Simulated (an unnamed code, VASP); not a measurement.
# Timings for LaOF: PBE, HSE06 and more

The system is a crystal of composition LaOF. A run at the HSE06 level (6 atoms, 4×4×4 k mesh) took 3.8 min in the unnamed code, on 4 threads of an Intel Xeon at 2.5 GHz (Skylake/Cascade Lake).

Cell: 6 atoms, space group P4/nmm, edges of 4.077, 4.077 and 5.825 Å, angles of 90°, 16.13 Å³ per atom. Single points with forces and stress, computed with the unnamed code. Settings: no spin polarisation.

| Method | Basis | k mesh | Gap (eV) | Pressure (GPa) | Largest force (eV/Å) | Wall time | Hardware | Notes |
| --- | --- | --- | --- | --- | --- | --- | --- | --- |
| PBE | PAW, 420 eV | 4×4×4 | 4.61 | 1.6 | 0.070 | 2.5 s | 4 threads, Arm Neoverse N1 |  |
| r²SCAN | PAW, 500 eV | 6×6×4 | 5.09 | 0.0 | 0.001 | 9.3 s | 4 threads, Intel Xeon at 2.5 GHz (Skylake/Cascade Lake) | also bands on a path |
| HSE06 | PAW, 420 eV | 4×4×4 | 6.37 | −0.6 | 0.272 | 3.8 min | 4 threads, Intel Xeon at 2.5 GHz (Skylake/Cascade Lake) | also bands on a path |
| PBE0 | PAW, 420 eV | 4×4×4 | 7.13 | −0.6 | 0.246 | 91 s | 1 × NVIDIA H100 + 2 threads, AMD EPYC 7R13 (Zen 3) | also bands on a path and fields on a grid |

No ratio to PBE is drawn for r²SCAN, HSE06 or PBE0, since the runs differ in hardware and settings. From PBE to HSE06 the gap goes from 4.61 to 6.37 eV. A busy host probably lengthened the run of PBE0.

Starting cell: 6 atoms, space group P4/nmm, edges of 4.091, 4.091 and 5.852 Å, angles of 90°, 16.32 Å³ per atom. Relaxations of cell and atoms, computed with VASP 6.6.1. Settings: plane waves to 600 eV with PAW (F, La, O); no spin polarisation.

| Method | k mesh | Relaxed volume (Å³/atom) | Gap (eV) |
| --- | --- | --- | --- |
| PBEsol | 4×4×3 | 15.68 | 4.73 |
| r²SCAN | 5×5×3 | 16.05 | 5.16 |

Starting cell: 6 atoms, space group P4/nmm, edges of 4.017, 4.017 and 5.997 Å, angles of 90°, 16.13 Å³ per atom. Relaxation at fixed volume, computed with the unnamed code. Settings: plane waves to 420 eV with PAW; a 4×4×4 k mesh; no spin polarisation. HSE06 took 2.7 min on 4 threads of an AMD EPYC 7R43 (Zen 3). Result: gap 6.33 eV.

The HSE06 (single point) run was launched with `dft run input.yaml --threads 4 --pin off --max-ram 4608MiB --backend cpu --events-out ev --progress --plain --runs-dir out`.

Each time is the wall time of a single run on a shared host, where other jobs can slow it. Other jobs may have used the GPU too. The times of the unnamed code are those of a development build of December 2026. Gaps are read on the k mesh, which can miss the band edges. The results hold for the settings shown, and need not be converged.
